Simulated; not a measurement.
# Si3H3OCl at 2 levels of theory: results, times and hardware

Si3H3OCl (SMILES [SiH3]O[Si]#[Si]Cl) has 8 atoms, and is taken here as neutral and with spin multiplicity 1. A run at the r²SCAN-D4/def2-SVP level (101 basis functions) finished in 1.3 s, on 2 threads of an Intel Xeon 6975P-C (Granite Rapids). Every run below took under ten seconds.

Neighbour distances: Si–Cl 2.16 Å, Si–Si 2.29 Å, Si–O 1.61 to 1.65 Å, Si–H 1.46 to 1.47 Å. Single points, computed with an electronic-structure code. Each run used 2 threads of an Intel Xeon 6975P-C (Granite Rapids).
- r²SCAN-D4 (def2-SVP, 101 functions; no search from other starts): 1.3 s; energy −1405.08311 hartree, HOMO–LUMO gap 0.56 eV
- HF (STO-3G, 44 functions): 0.24 s; energy −1386.97214 hartree

No ratio is drawn from the two times, since the runs differ in settings.

The r²SCAN-D4/def2-SVP run was launched with `dft run input.yaml --threads 2 --pin off --max-ram 4350MiB --events-out events.jsonl --progress --plain --runs-dir runs`.

Times are wall-clock times, each measured once on a host shared with other jobs, which makes it rough. The times of the program are those of a development build of December 2026. Unless noted, its times include a search for a lower state from other starts. The results hold for the settings shown, and need not be converged.
